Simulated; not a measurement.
# Ba32S31 at 2 levels of theory: results, times and hardware

The system is a supercell of composition Ba32S31. A run at the HSE06 level (63 atoms, 1×1×1 shifted k mesh) took 32 s, on one NVIDIA GB200 GPU and 8 threads of an Arm Neoverse V2. Every run below took under a minute.

Cell: 63 atoms, edges of 12.664 Å, angles of 90°, 32.24 Å³ per atom. Single point with forces, populations and analysis of states, computed with an electronic-structure code. Settings: plane waves to 420 eV with PAW; a 1×1×1 shifted k mesh; no spin polarisation; symmetry off. HSE06 took 32 s on one NVIDIA GB200 GPU and 8 threads of an Arm Neoverse V2. Result: gap 0.23 eV, largest force 0.257 eV/Å.

Starting cell: 63 atoms, edges of 12.664 Å, angles of 90°, 32.24 Å³ per atom. Its atoms' positions may differ from those above. Relaxation of the atoms, computed with an electronic-structure code. Further output: populations. Settings: plane waves to 420 eV with PAW; a 1×1×1 shifted k mesh; no spin polarisation; symmetry off. PBEsol took 4.7 s on one NVIDIA GB200 GPU and 8 threads of an Arm Neoverse V2. Result: gap 0.06 eV.

The HSE06 run was launched with `dft run in.yaml --threads 8 --pin off --max-ram 118750MiB --runs-dir r --events-out ev --progress --plain --backend cuda --devices 0, --max-vram 170GiB`.

Times are wall-clock times, each measured once on a shared host, where other jobs can slow it. Other jobs may have used the GPU too. The program was a development build of December 2026, and later builds may differ in speed. Gaps lie between the cell's highest filled and lowest empty level on the k mesh. Results belong to these settings; their convergence is not shown here.
